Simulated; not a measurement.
# C7H7N: results and run times by method

C7H7N (SMILES C#CC1CC(C#N)C1) has 15 atoms, and is taken here as neutral and with spin multiplicity 1. A run at the CCSD(T)/def2-SVP level (147 basis functions) needed 1.8 min, on 2 threads of an Intel Xeon at 2.5 GHz (Skylake/Cascade Lake).

Neighbour distances: C–N 1.16 Å, C–C 1.21 to 1.56 Å, C–H 1.07 to 1.10 Å. Single points, computed with an electronic-structure code. Each run used 2 threads of an Intel Xeon at 2.5 GHz (Skylake/Cascade Lake).
- MP2 (def2-TZVPP, 346 functions; 8 frozen orbitals): 52 s; energy −324.91726 hartree, correlation energy −1.29952 hartree
- CCSD(T) (def2-SVP, 147 functions; 8 frozen orbitals): 1.8 min; energy −324.42935 hartree, correlation energy −1.17221 hartree

No ratio is drawn from the two times, since the runs differ in settings.

Another geometry was used too. Neighbour distances: C–N 1.14 Å, C–C 1.20 to 1.55 Å, C–H 1.05 to 1.09 Å. Single point, run with an electronic-structure code. Settings: def2-SVP (147 functions); no search from other starts. r²SCAN-D4 took 5.7 s on 2 threads of an Intel Xeon at 2.5 GHz (Skylake/Cascade Lake). Result: energy −325.15194 hartree, HOMO–LUMO gap 6.57 eV.

The CCSD(T)/def2-SVP run was launched with `dft run input.yaml --threads 2 --pin off --max-ram 5220MiB --events-out events.jsonl --progress --plain --runs-dir runs`.

Times are wall-clock times, each measured once on a host shared with other jobs, which makes it rough. The program was a development build of December 2026, and later builds may differ in speed. Unless noted, its times include a search for a lower state from other starts. Results belong to these settings; their convergence is not shown here.
